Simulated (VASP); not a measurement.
# ZrOs3 at 2 levels of theory: results, times and hardware

The system is a crystal of composition ZrOs3. A relaxation of cell and atoms at the r²SCAN level (4 atoms, 10×10×10 k mesh) needed 81 min in VASP, with 1 MPI rank on an Intel Xeon.

Starting cell: 4 atoms, space group Pm-3m, edges of 4.360 Å, angles of 90°, 20.72 Å³ per atom. Relaxations of cell and atoms, computed with VASP 6.6.1. Settings: no spin polarisation. Each one ran with 1 MPI rank on an Intel Xeon.

| Method | Basis | k mesh | Relaxed volume (Å³/atom) | Gap (eV) | Wall time |
| --- | --- | --- | --- | --- | --- |
| LDA | PAW (Os, Zr_sv), 600 eV | 6×6×6 | 26.62 | none | 2.5 min |
| r²SCAN | PAW (Os, Zr_sv), 660 eV | 10×10×10 | 27.85 | none | 81 min |

No ratio is drawn from the two times, since the runs differ in settings. The time of r²SCAN includes a first relaxation with PBE, which took 7.4 min.

Each step of the r²SCAN run was launched with `mpirun -np 1 vasp_std > vasp.out`.

Times are wall-clock times, each measured once on a host shared with other jobs, which makes it rough. Results belong to these settings; their convergence is not shown here.
